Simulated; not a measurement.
# EuNiSi3: results and run times by method

The system is a crystal of composition EuNiSi3. A relaxation of cell and atoms at the r²SCAN level (5 atoms, 10×10×10 k mesh) took 2.1 min, on 8 threads of an AMD EPYC 7R43 (Zen 3).

Starting cell: 5 atoms, space group I4mm, edges of 5.627 Å, angles of 136.8°, 136.8° and 62.8°, 16.49 Å³ per atom. Relaxations of cell and atoms, run with an electronic-structure code. Further output: populations. Settings: a 10×10×10 k mesh; spin-polarised.

| Method | Basis | Relaxed volume (Å³/atom) | Gap (eV) | Net moment (μB) | Wall time | Hardware | Notes |
| --- | --- | --- | --- | --- | --- | --- | --- |
| PBE | PAW, 420 eV | 16.45 | none | 6.64 | 49 s | 8 threads, Arm Neoverse V2 |  |
| PBEsol | PAW, 420 eV | 15.83 | none | 6.62 | 1.7 min | 8 threads, Arm Neoverse V1 | also fields on a grid |
| r²SCAN | PAW, 500 eV | 16.25 | none | 6.66 | 2.1 min | 8 threads, AMD EPYC 7R43 (Zen 3) | also fields on a grid |

No ratio to PBE is drawn for r²SCAN, since the runs differ in hardware and settings.

The r²SCAN run was launched with `dft run input.yaml --threads 8 --pin off --max-ram 14336MiB --backend cpu --events-out ev --progress --plain --runs-dir out`.

Times are wall-clock times, each measured once on a host shared with other jobs, which makes it rough. The times of the program are those of a development build of December 2026. Some runs may not have reached the lowest state. Results belong to these settings; their convergence is not shown here.
